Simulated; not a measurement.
# The cost of calculations on C4H7BSi

C4H7BSi (SMILES [SiH3]C1=CBC=C1) has 13 atoms, and is taken here as neutral and with spin multiplicity 1. A run at the CCSD(T)/def2-SVP level (123 basis functions) finished in 16 s, on 2 threads of an Intel Xeon Platinum 8259CL (Cascade Lake). Every run below took under a minute.

Neighbour distances include: Si–C 1.87 Å, C–C 1.35 to 1.52 Å, B–C 1.58 to 1.59 Å, Si–H 1.49 to 1.50 Å. Single points, run with an electronic-structure code. Hardware for each run: 2 threads of an Intel Xeon Platinum 8259CL (Cascade Lake).

| Method | Basis | Energy (hartree) | Correlation energy (hartree) | Wall time | Notes |
| --- | --- | --- | --- | --- | --- |
| MP2 | def2-TZVPP (295 functions) | −470.02020 | −0.84130 | 14 s | 10 frozen orbitals |
| CCSD(T) | def2-SVP (123 functions) | −469.66739 | −0.78549 | 16 s | 10 frozen orbitals |

No cost ratio is given, since the runs differ in settings.

Another geometry was used too. Neighbour distances include: Si–C 1.88 Å, C–C 1.33 to 1.50 Å, B–C 1.57 Å, Si–H 1.46 to 1.47 Å. Single point, computed with an electronic-structure code. Settings: def2-SVP (123 functions); no search from other starts. r²SCAN-D4 took 2.2 s on 2 threads of an Intel Xeon Platinum 8259CL (Cascade Lake). Result: energy −470.53597 hartree, HOMO–LUMO gap 1.95 eV.

The CCSD(T)/def2-SVP run was launched with `dft run input.yaml --threads 2 --pin off --max-ram 5220MiB --events-out events.jsonl --progress --plain --runs-dir runs`.

Times are wall-clock times, each measured once on a host shared with other jobs, which makes it rough. The program was a development build of December 2026, and later builds may differ in speed. Unless noted, its times include a search for a lower state from other starts. Results belong to these settings; their convergence is not shown here.
